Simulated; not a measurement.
# Timings for C5H6FPSi: HF and r²SCAN

C5H6FPSi (SMILES Fc1ccc([SiH3])cp1) has 14 atoms, and is taken here as neutral and with spin multiplicity 1. A run at the r²SCAN-D4/def2-SVP level (150 basis functions) finished in 6.9 s, on 2 threads of an Intel Xeon at 2.5 GHz (Skylake/Cascade Lake). Every run below took under ten seconds.

Neighbour distances include: C–P 1.73 to 1.74 Å, Si–C 1.90 Å, C–F 1.36 Å, C–C 1.38 to 1.39 Å. Single points, computed with an electronic-structure code. Each run used 2 threads of an Intel Xeon at 2.5 GHz (Skylake/Cascade Lake).
- r²SCAN-D4 (def2-SVP, 150 functions; no search from other starts): 6.9 s; energy −924.18174 hartree, HOMO–LUMO gap 4.09 eV
- HF (STO-3G, 54 functions): 1.3 s; energy −911.04931 hartree

No ratio is drawn from the two times, since the runs differ in settings.

The r²SCAN-D4/def2-SVP run was launched with `dft run input.yaml --threads 2 --pin off --max-ram 5220MiB --events-out events.jsonl --progress --plain --runs-dir runs`.

Times are wall-clock times, each measured once on a shared host, where other jobs can slow it. The times of the program are those of a development build of December 2026. Unless noted, its times include a search for a lower state from other starts. Results belong to these settings; their convergence is not shown here.
